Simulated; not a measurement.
CH6ClNOSi at 12 levels of theory: results, times and hardware

CH6ClNOSi has 11 atoms, and is taken here as neutral and with spin multiplicity 1. A run at the CCSD(T)/def2-TZVPP level (261 basis functions) took 87 s, on 8 threads of an Arm Neoverse V2. Every run below took under five minutes.

Neighbour distances include: Si–Cl 2.05 Å, Si–O 1.58 Å, Si–N 1.84 Å, C–N 1.46 Å. The geometry comes from a search for a transition state. Single points, computed with an electronic-structure code. Each run used 8 threads of an Arm Neoverse V2.

Method     Basis                       Energy (hartree)  Correlation energy (hartree)  HOMO–LUMO gap (eV)  Wall time  Notes
BLYP-D4    def2-TZVPP (261 functions)  −921.51382        –                             –                   1.2 s
PBE-D4     def2-TZVPP (261 functions)  −921.02670        –                             –                   1.1 s
B97M-V     def2-TZVPP (261 functions)  −921.32773        –                             –                   5.5 s
r²SCAN-D4  def2-TZVPP (261 functions)  −921.41262        –                             –                   2.4 s
HF         STO-3G (39 functions)       −908.63714        –                             –                   0.10 s
B3LYP-D4   def2-TZVPP (261 functions)  −921.60834        –                             –                   1.5 s
PBE0-D4    def2-TZVPP (261 functions)  −921.09664        –                             8.15                1.7 s
ωB97M-V    def2-TZVPP (261 functions)  −921.44439        –                             –                   4.4 s
PBE-QIDH   def2-TZVPP (261 functions)  −920.90038        –                             –                   3.0 s      13 frozen orbitals
MP2        def2-QZVPP (491 functions)  −920.32662        −1.03674                      –                   12 s       13 frozen orbitals
RPA@PBE    def2-TZVPP (261 functions)  −920.74397        −1.54999                      –                   2.9 s      13 frozen orbitals
CCSD(T)    def2-TZVPP (261 functions)  −920.29988        −1.04061                      –                   87 s       13 frozen orbitals

With matching settings and hardware, PBE-QIDH/def2-TZVPP took about 2.7 times as long as PBE-D4/def2-TZVPP, RPA@PBE/def2-TZVPP about 2.6 times and CCSD(T)/def2-TZVPP about 79 times. No ratio to PBE-D4/def2-TZVPP is drawn for MP2/def2-QZVPP, since the runs differ in settings.

The CCSD(T)/def2-TZVPP run was launched with:
    dft run in.yaml --threads 8 --pin off --events-out ev --progress --plain --max-ram 19148MiB

Times are wall-clock times, each measured once on a host shared with other jobs, which makes it rough. The program was a development build of December 2026, and later builds may differ in speed. Unless noted, its times include a search for a lower state from other starts. Results belong to these settings; their convergence is not shown here.
